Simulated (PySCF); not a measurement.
# C11H9NS at 2 levels of theory: results, times and hardware

C11H9NS (SMILES c1ccc(Sc2ccncc2)cc1) has 22 atoms, and is taken here as neutral and with spin multiplicity 1. An NMR calculation at the PBE0/pcSseg-1 level (273 basis functions) finished in 53 s in PySCF, on 2 threads of an Intel Xeon at 2.8 GHz. Every run below took under a minute.

Neighbour distances: C–S 1.76 to 1.78 Å, C–N 1.33 Å, C–C 1.39 to 1.40 Å, C–H 1.09 to 1.10 Å. NMR calculation with field gradients, computed with PySCF 2.14.0 (with in-house routines). Settings: pcSseg-1 (273 functions); density fitting. PBE0 took 53 s on 2 threads of an Intel Xeon at 2.8 GHz. Result: mean C shielding 43.5 ppm, mean H shielding 23.68 ppm, HOMO–LUMO gap 5.64 eV.

Another geometry was used too. Neighbour distances: C–S 1.77 to 1.78 Å, C–N 1.32 Å, C–C 1.38 to 1.39 Å, C–H 1.08 Å. NMR calculation with field gradients, run with PySCF 2.14.0 (with in-house routines). Settings: 6-31G* (204 functions); density fitting. B3LYP took 46 s on 1 thread of an Arm Neoverse V2. Result: mean C shielding 64.5 ppm, mean H shielding 24.98 ppm, HOMO–LUMO gap 5.23 eV.

Each time is the wall time of a single run on a host shared with other jobs, which makes it rough. Results belong to these settings; their convergence is not shown here.
